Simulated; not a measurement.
# Timings for Si3O4: PBE, CCSD(T) and more

Si3O4 has 7 atoms, and is taken here as neutral and with spin multiplicity 1. A run at the CCSD(T)/def2-SVPD level (164 basis functions) needed 33 s, on 4 threads of an Arm Neoverse V2, building on an earlier run. Every run below took under a minute.

Neighbour distances: Si–Si 2.37 Å, Si–O 1.54 to 1.80 Å. Single points, computed with an electronic-structure code. Settings: no search from other starts. Each one ran with 4 threads of an Arm Neoverse V2.

| Method | Basis | Energy (hartree) | Correlation energy (hartree) | HOMO–LUMO gap (eV) | Wall time | Notes |
| --- | --- | --- | --- | --- | --- | --- |
| PBE-D4 | def2-TZVPD (289 functions) | −1168.96874 | – | 1.24 | 3.6 s | started from an earlier run |
| PBE0-D4 | def2-TZVPD (289 functions) | −1169.01023 | – | 3.17 | 5.5 s |  |
| PBE-QIDH | def2-TZVPD (289 functions) | −1168.70083 | – | – | 10 s | 19 frozen orbitals; started from an earlier run |
| CCSD(T) | def2-SVPD (164 functions) | −1166.95382 | −1.09025 | – | 33 s | 19 frozen orbitals; started from an earlier run |

No ratio to PBE-D4/def2-TZVPD is drawn for PBE0-D4/def2-TZVPD, PBE-QIDH/def2-TZVPD or CCSD(T)/def2-SVPD, because of different settings or a start from an earlier run.

The CCSD(T)/def2-SVPD run was launched with `dft run in.yaml --threads 4 --pin off --events-out ev --progress --plain --max-ram 4787MiB`.

Times are wall-clock times, each measured once on a host shared with other jobs, which makes it rough. The times of the program are those of a development build of December 2026. The results hold for the settings shown, and need not be converged.
